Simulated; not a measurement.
# Timings for C5H7BO: r²SCAN, CCSD(T) and more

C5H7BO (SMILES COB1C=CC=C1) has 14 atoms, and is taken here as neutral and with spin multiplicity 1. A run at the CCSD(T)/def2-SVP level (133 basis functions) finished in 16 s, on 2 threads of an Intel Xeon 6975P-C (Granite Rapids). Every run below took under a minute.

Neighbour distances include: C–O 1.41 Å, B–O 1.34 Å, C–C 1.35 to 1.51 Å, B–C 1.59 Å. Single points, computed with an electronic-structure code. Each one ran with 2 threads of an Intel Xeon 6975P-C (Granite Rapids).
- MP2 (def2-TZVPP, 315 functions; 7 frozen orbitals): 14 s; energy −294.19842 hartree, correlation energy −1.12379 hartree
- CCSD(T) (def2-SVP, 133 functions; 7 frozen orbitals): 16 s; energy −293.75776 hartree, correlation energy −1.01165 hartree

No ratio is drawn from the two times, since the runs differ in settings.

Another geometry was used too. Neighbour distances include: C–O 1.40 Å, B–O 1.32 Å, C–C 1.34 to 1.48 Å, B–C 1.59 Å. Single point, computed with an electronic-structure code. Settings: def2-SVP (133 functions); no search from other starts. r²SCAN-D4 took 1.9 s on 2 threads of an Intel Xeon 6975P-C (Granite Rapids). Result: energy −294.41687 hartree, HOMO–LUMO gap 2.61 eV.

The CCSD(T)/def2-SVP run was launched with `dft run input.yaml --threads 2 --pin off --max-ram 5220MiB --events-out events.jsonl --progress --plain --runs-dir runs`.

Each time is the wall time of a single run on a host shared with other jobs, which makes it rough. The times of the program are those of a development build of December 2026. Unless noted, its times include a search for a lower state from other starts. Results belong to these settings; their convergence is not shown here.
